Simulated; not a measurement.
# TiIn3: results and run times by method

The system is a crystal of composition TiIn3. A relaxation of cell and atoms at the r²SCAN level (4 atoms, 14×14×14 k mesh) took 8.6 min, on 1 thread of an Intel Xeon Platinum 8259CL (Cascade Lake).

Starting cell: 4 atoms, space group I4/mmm, edges of 5.470 Å, angles of 135.6°, 135.6° and 64.5°, 19.73 Å³ per atom. Relaxation of cell and atoms, computed with an electronic-structure code. Settings: plane waves to 500 eV with PAW; a 14×14×14 k mesh; no spin polarisation. r²SCAN took 8.6 min on 1 thread of an Intel Xeon Platinum 8259CL (Cascade Lake). Result: relaxed volume 21.00 Å³/atom, no gap.

Starting cell: 4 atoms, space group I4/mmm, edges of 5.574 Å, angles of 137.1°, 137.1° and 62.3°, 19.83 Å³ per atom. Relaxation of cell and atoms, computed with an electronic-structure code. Settings: plane waves to 420 eV with PAW; a 14×14×14 k mesh; no spin polarisation. PBEsol took 2.9 min on 1 thread of an Arm Neoverse V2. Result: relaxed volume 20.51 Å³/atom, no gap.

The r²SCAN run was launched with `dft run input.yaml --threads 1 --pin off --max-ram 2560MiB --backend cpu --events-out ev --progress --plain --runs-dir out`.

Each time is the wall time of a single run on a shared host, where other jobs can slow it. The program was a development build of December 2026, and later builds may differ in speed. Results belong to these settings; their convergence is not shown here.
